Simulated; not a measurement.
The cost of calculations on C3H6BFSi

C3H6BFSi (SMILES C#C[SiH2]B(C)F) has 12 atoms, and is taken here as neutral and with spin multiplicity 1. A run at the CCSD(T)/def2-TZVPP level (281 basis functions) finished in 3.6 min, on 4 threads of an Arm Neoverse V2.

Neighbour distances include: Si–C 1.83 Å, B–Si 2.05 Å, B–F 1.33 Å, C–C 1.21 Å. Single points, run with an electronic-structure code. Each run used 4 threads of an Arm Neoverse V2.

Method     Basis                       Energy (hartree)  Correlation energy (hartree)  HOMO–LUMO gap (eV)  Dipole (D)  Wall time  Notes
PBE-D4     def2-TZVPP (281 functions)  −531.76942        –                             4.19                1.53        2.5 s      also forces
r²SCAN-D4  def2-TZVPP (281 functions)  −532.05563        –                             4.72                1.61        4.7 s      also forces
PBE0-D4    def2-TZVPP (281 functions)  −531.81632        –                             6.39                –           2.8 s
ωB97M-V    def2-TZVPP (281 functions)  −532.09872        –                             10.54               1.61        11 s       also forces
ωB97X-V    def2-TZVPP (281 functions)  −532.09246        –                             10.93               –           8.0 s
B2PLYP     def2-TZVPP (281 functions)  −531.90930        –                             –                   –           6.5 s      10 frozen orbitals
MP2        def2-QZVPP (535 functions)  −531.29074        −1.00653                      –                   –           23 s       10 frozen orbitals
CCSD(T)    def2-TZVPP (281 functions)  −531.28819        −1.02322                      –                   –           3.6 min    10 frozen orbitals

With matching settings and hardware, r²SCAN-D4/def2-TZVPP took about 1.9 times as long as PBE-D4/def2-TZVPP, and ωB97M-V/def2-TZVPP about 4.4 times. No ratio to PBE-D4/def2-TZVPP is drawn for the other higher levels, since the runs differ in settings.

The CCSD(T)/def2-TZVPP run was launched with:
    dft run in.yaml --threads 4 --pin off --events-out ev --progress --plain --max-ram 10444MiB

Each time is the wall time of a single run on a host shared with other jobs, which makes it rough. The times of the program are those of a development build of December 2026. Unless noted, its times include a search for a lower state from other starts. Results belong to these settings; their convergence is not shown here.
